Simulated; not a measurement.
# PNO: results and run times by method

PNO (SMILES [O-][N+]#P) has 3 atoms, and is taken here as neutral and with spin multiplicity 1. A run at the CCSD(T)/def2-TZVPP level (104 basis functions) took 3.6 s, on 1 thread of an Arm Neoverse V1. Every run below took under ten seconds.

Neighbour distances: P–N 1.52 Å, N–O 1.18 Å. Single points, run with an electronic-structure code. Hardware for each run: 1 thread of an Arm Neoverse V1.
- PBE0 (def2-TZVPD, 120 functions; also forces): 2.2 s; energy −471.06266 hartree, HOMO–LUMO gap 5.64 eV, dipole 1.81 D
- CCSD(T) (def2-TZVPP, 104 functions; 7 frozen orbitals): 3.6 s; energy −470.64485 hartree, correlation energy −0.63468 hartree

No cost ratio is given, since the runs differ in settings.

Another geometry was used too. Neighbour distances: P–N 1.48 Å, N–O 1.19 Å. Single point, computed with an electronic-structure code. Settings: def2-SVP (46 functions); no search from other starts. r²SCAN-D4 took 0.86 s on 1 thread of an Arm Neoverse V1. Result: energy −470.97315 hartree.

The CCSD(T)/def2-TZVPP run was launched with `dft run input.yaml --threads 1 --pin off --max-ram 2610MiB --events-out events.jsonl --progress --plain --runs-dir runs`.

Each time is the wall time of a single run on a host shared with other jobs, which makes it rough. The program was a development build of December 2026, and later builds may differ in speed. Unless noted, its times include a search for a lower state from other starts. The results hold for the settings shown, and need not be converged.
